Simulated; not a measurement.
# How long does CCSD(T) take for Pd3H2?

Pd3H2 has 5 atoms, and is taken here with a charge of −1 and with spin multiplicity 2. A run at the CCSD(T)/def2-SVPD level (118 basis functions) finished in 4.8 min, on 4 threads of an Arm Neoverse V1, building on an earlier run.

Neighbour distances: Pd–Pd 2.53 to 2.74 Å, Pd–H 1.61 to 1.80 Å. Single points, computed with an electronic-structure code. Settings: unrestricted; no search from other starts. Each run used 4 threads of an Arm Neoverse V1.

| Method | Basis | Energy (hartree) | Correlation energy (hartree) | Wall time | Notes |
| --- | --- | --- | --- | --- | --- |
| LDA | def2-TZVPD (138 functions) | −384.35012 | – | 1.6 s | core potential; started from an earlier run |
| revPBE-D4 | def2-TZVPD (138 functions) | −385.21293 | – | 3.4 s | core potential; started from an earlier run |
| r²SCAN-D4 | def2-TZVPD (138 functions) | −385.12961 | – | 8.5 s | core potential; started from an earlier run |
| HF | STO-3G (83 functions) | −14669.08394 | – | 19 s |  |
| PBE0-D4 | def2-TZVPD (138 functions) | −384.94761 | – | 4.5 s | core potential; started from an earlier run |
| r²SCAN0-D4 | def2-TZVPD (138 functions) | −384.95736 | – | 11 s | core potential; started from an earlier run |
| ωB97M-V | def2-TZVPD (138 functions) | −384.71589 | – | 51 s | core potential; started from an earlier run |
| B2PLYP | def2-TZVPD (138 functions) | −384.53016 | – | 9.5 s | no frozen orbitals; core potential; started from an earlier run |
| MP2 | def2-TZVPD (138 functions) | −383.76251 | −1.50859 | 4.1 s | no frozen orbitals; core potential; started from an earlier run |
| RPA@PBE | def2-TZVPD (138 functions) | −384.23602 | −2.11591 | 6.5 s | no frozen orbitals; core potential; started from an earlier run |
| CCSD(T) | def2-SVPD (118 functions) | −383.36829 | −1.20491 | 4.8 min | no frozen orbitals; core potential; started from an earlier run |

No ratio to LDA/def2-TZVPD is drawn for the higher levels, because of different settings or a start from an earlier run. The highest filled level lies above zero in at least one run, where the extra charge is then held only by the finite basis. ⟨S²⟩ of the unrestricted determinant reaches 4.58, against 0.75 for a pure spin state. The T1 diagnostic reaches 0.073, so coupled cluster is less dependable here than usual.

The CCSD(T)/def2-SVPD run was launched with `dft run in.yaml --threads 4 --pin off --events-out ev --progress --plain --max-ram 3916MiB`.

Times are wall-clock times, each measured once on a shared host, where other jobs can slow it. The program was a development build of December 2026, and later builds may differ in speed. The results hold for the settings shown, and need not be converged.
